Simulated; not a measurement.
# C3H4F3NO at 2 levels of theory: results, times and hardware

C3H4F3NO (SMILES C=NCOC(F)(F)F) has 12 atoms, and is taken here as neutral and with spin multiplicity 1. A run at the r²SCAN-D4/def2-SVP level (132 basis functions) finished in 1.7 s, on 4 threads of an Arm Neoverse V1. Every run below took under ten seconds.

Neighbour distances: C–F 1.33 to 1.35 Å, C–O 1.31 to 1.47 Å, C–N 1.25 to 1.40 Å, C–H 1.08 to 1.10 Å. Single points, run with an electronic-structure code. Each run used 4 threads of an Arm Neoverse V1.

| Method | Basis | Energy (hartree) | Wall time | Notes |
| --- | --- | --- | --- | --- |
| r²SCAN-D4 | def2-SVP (132 functions) | −545.54019 | 1.7 s | no search from other starts |
| HF | STO-3G (44 functions) | −536.20199 | 0.16 s |  |

No ratio is drawn from the two times, since the runs differ in settings.

The r²SCAN-D4/def2-SVP run was launched with `dft run input.yaml --threads 4 --pin off --max-ram 7830MiB --events-out events.jsonl --progress --plain --runs-dir runs`.

Times are wall-clock times, each measured once on a shared host, where other jobs can slow it. The times of the program are those of a development build of December 2026. Unless noted, its times include a search for a lower state from other starts. The results hold for the settings shown, and need not be converged.
